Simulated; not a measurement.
C2H3LiOZn: results and run times by method

C2H3LiOZn has 8 atoms, and is taken here as neutral and with spin multiplicity 1. A run at the r²SCAN-D4/def2-SVP level (97 basis functions) finished in 1.4 s, on 1 thread of an AMD EPYC 9R45 (Zen 5). Every run below took under ten seconds.

Neighbour distances include: Li–Zn 2.46 Å, C–O 1.28 Å, C–C 1.52 Å, Li–O 1.94 Å. Single points, run with an electronic-structure code. Each run used 1 thread of an AMD EPYC 9R45 (Zen 5).

Method     Basis                    Energy (hartree)  Wall time  Notes
r²SCAN-D4  def2-SVP (97 functions)  −1939.63820       1.4 s      no search from other starts
HF         STO-3G (41 functions)    −1914.98160       0.66 s

No cost ratio is given, since the runs differ in settings.

The r²SCAN-D4/def2-SVP run was launched with:
    dft run input.yaml --threads 1 --pin off --max-ram 2610MiB --events-out events.jsonl --progress --plain --runs-dir runs

Times are wall-clock times, each measured once on a host shared with other jobs, which makes it rough. The times of the program are those of a development build of December 2026. Unless noted, its times include a search for a lower state from other starts. Results belong to these settings; their convergence is not shown here.
